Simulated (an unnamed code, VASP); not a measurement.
# KCrTl2F6: results and run times by method

The system is a crystal of composition KCrTl2F6. A run at the r²SCAN level (10 atoms, 7×7×7 k mesh) needed 19 min in VASP, with 1 MPI rank on an Intel Xeon.

Starting cell: 10 atoms, space group Fm-3m, edges of 6.340 Å, angles of 60°, 18.02 Å³ per atom. Relaxation of cell and atoms, run with the unnamed code. Further output: populations. Settings: plane waves to 420 eV with PAW; a 4×4×4 k mesh; spin-polarised; PBE. Result: relaxed volume 18.04 Å³/atom, gap 1.81 eV, net moment 3.00 μB.

Another cell: 10 atoms, space group Fm-3m, edges of 6.269 Å, angles of 60°, 17.42 Å³ per atom. Single point with forces, stress and fields on a grid, run with VASP 6.6.1. Settings: plane waves to 660 eV with PAW (Cr_pv, F, K_sv, Tl_d); a 7×7×7 k mesh; no spin polarisation. r²SCAN took 19 min with 1 MPI rank on an Intel Xeon. Result: no gap, pressure −4.7 GPa, largest force 1.771 eV/Å.

The forces show that the atoms are well away from equilibrium. The time of r²SCAN includes a first step with PBE, which took 5.0 min.

Each step of the r²SCAN run was launched with `mpirun -np 1 vasp_std > vasp.out`.

Times are wall-clock times, each measured once on a host shared with other jobs, which makes it rough. The unnamed code was a development build of December 2026. Gaps are read on the k mesh, which can miss the band edges. Results belong to these settings; their convergence is not shown here.
